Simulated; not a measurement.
C2H2FSi at 2 levels of theory: results, times and hardware

C2H2FSi (SMILES [CH]=C[Si]F) has 6 atoms, and is taken here as neutral and with spin multiplicity 2. A run at the r²SCAN-D4/def2-SVP level (70 basis functions) finished in 3.9 s, on 1 thread of an Arm Neoverse V1. Every run below took under ten seconds.

Neighbour distances: Si–F 1.65 Å, Si–C 1.94 Å, C–C 1.29 Å, C–H 1.07 to 1.09 Å. Single points, run with an electronic-structure code. Settings: unrestricted. Hardware for each run: 1 thread of an Arm Neoverse V1.

Method     Basis                    Energy (hartree)  Wall time  Notes
r²SCAN-D4  def2-SVP (70 functions)  −466.31267        3.9 s      no search from other starts
HF         STO-3G (26 functions)    −459.48643        0.32 s

No ratio is drawn from the two times, since the runs differ in settings. ⟨S²⟩ of the unrestricted determinant reaches 1.07, against 0.75 for a pure spin state.

The r²SCAN-D4/def2-SVP run was launched with:
    dft run input.yaml --threads 1 --pin off --max-ram 2610MiB --events-out events.jsonl --progress --plain --runs-dir runs

Each time is the wall time of a single run on a shared host, where other jobs can slow it. The program was a development build of December 2026, and later builds may differ in speed. Unless noted, its times include a search for a lower state from other starts. Results belong to these settings; their convergence is not shown here.
